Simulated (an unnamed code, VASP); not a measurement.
# Timings for TiPbI6: r²SCAN

The system is a crystal of composition TiPbI6. A relaxation of cell and atoms at the r²SCAN+rVV10 level (8 atoms, 4×4×4 k mesh) needed 4.8 h in VASP, with 1 MPI rank on an Intel Xeon (Emerald Rapids).

Starting cell: 8 atoms, space group R-3, edges of 7.221, 7.220 and 7.773 Å, angles of 62.3°, 90° and 60°, 37.03 Å³ per atom. Relaxation of cell and atoms, computed with VASP 6.6.1. Settings: plane waves to 550 eV with PAW (I, Pb_d, Ti_sv); a 4×4×4 k mesh; no spin polarisation. r²SCAN+rVV10 took 4.8 h with 1 MPI rank on an Intel Xeon (Emerald Rapids). Result: relaxed volume 38.25 Å³/atom, gap 0.84 eV.

The time of r²SCAN+rVV10 includes a first relaxation with PBE, which took 98 min.

Starting cell: 8 atoms, space group P1, edges of 7.233, 7.168 and 7.703 Å, angles of 61.9°, 89.3° and 59.8°, 36.39 Å³ per atom. Relaxation of cell and atoms, run with the unnamed code. Further output: fields on a grid. Settings: plane waves to 420 eV with PAW; a 4×4×4 k mesh; no spin polarisation; PBEsol. Result: relaxed volume 37.03 Å³/atom, gap 0.56 eV.

Each step of the r²SCAN+rVV10 run was launched with `mpirun -np 1 vasp_std > vasp.out`.

Times are wall-clock times, each measured once on a host shared with other jobs, which makes it rough. The unnamed code was a development build of December 2026. Gaps are read on the k mesh, which can miss the band edges. Results belong to these settings; their convergence is not shown here.
